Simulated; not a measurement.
Timings for C2H5BClN: RPBE and LC-ωPBE

C2H5BClN has 10 atoms, and is taken here as neutral and with spin multiplicity 3, which need not be its ground state. A run at the LC-ωPBE/def2-TZVPD level (239 basis functions) needed 18 s, on 4 threads of an Arm Neoverse V1. Every run below took under a minute.

Neighbour distances include: B–Cl 1.86 Å, C–N 1.15 to 1.41 Å, B–C 1.56 Å, C–H 1.09 Å. Single points, run with an electronic-structure code. Settings: unrestricted. Hardware for each run: 4 threads of an Arm Neoverse V1.

Method       Basis                       Energy (hartree)  Dipole (D)  Wall time  Notes
RPBE-D3(BJ)  6-31G* (84 functions)       −618.82546        2.63        9.0 s      also forces
LC-ωPBE      def2-TZVPD (239 functions)  −619.97081        –           18 s       scalar-relativistic

No cost ratio is given, since the runs differ in settings.

The LC-ωPBE/def2-TZVPD run was launched with:
    dft run in.yaml --threads 4 --pin off --events-out ev --progress --plain --max-ram 10444MiB

Each time is the wall time of a single run on a shared host, where other jobs can slow it. The program was a development build of December 2026, and later builds may differ in speed. Unless noted, its times include a search for a lower state from other starts. The results hold for the settings shown, and need not be converged.
